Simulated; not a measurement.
# How long does CCSD(T) take for CH4GeN?

CH4GeN has 7 atoms, and is taken here with a charge of +1 and with spin multiplicity 1. A run at the CCSD(T)/def2-TZVPP level (166 basis functions) needed 29 s, on 2 threads of an Arm Neoverse V2. Every run below took under a minute.

Neighbour distances include: Ge–N 2.05 Å, C–N 1.27 Å, Ge–H 1.58 Å, N–H 1.02 Å. Single points, run with an electronic-structure code. Settings: def2-TZVPP (166 functions). Each one ran with 2 threads of an Arm Neoverse V2.

| Method | Energy (hartree) | Correlation energy (hartree) | HOMO–LUMO gap (eV) | Wall time | Notes |
| --- | --- | --- | --- | --- | --- |
| PBE-D4 | −2171.57459 | – | – | 1.4 s |  |
| r²SCAN-D4 | −2171.93455 | – | – | 3.0 s |  |
| B3LYP-D4 | −2172.06733 | – | – | 2.1 s |  |
| PBE0-D4 | −2171.63139 | – | 4.24 | 1.9 s |  |
| ωB97M-V | −2171.85123 | – | – | 7.0 s |  |
| CCSD(T) | −2170.41425 | −0.62460 | – | 29 s | 11 frozen orbitals |

With matching settings and hardware, r²SCAN-D4 took about 2.1 times as long as PBE-D4, ωB97M-V about 5.0 times and CCSD(T) about 20 times.

The CCSD(T) run was launched with `dft run in.yaml --threads 2 --pin off --events-out ev --progress --plain --max-ram 4352MiB`.

Times are wall-clock times, each measured once on a host shared with other jobs, which makes it rough. The program was a development build of December 2026, and later builds may differ in speed. Unless noted, its times include a search for a lower state from other starts. Results belong to these settings; their convergence is not shown here.
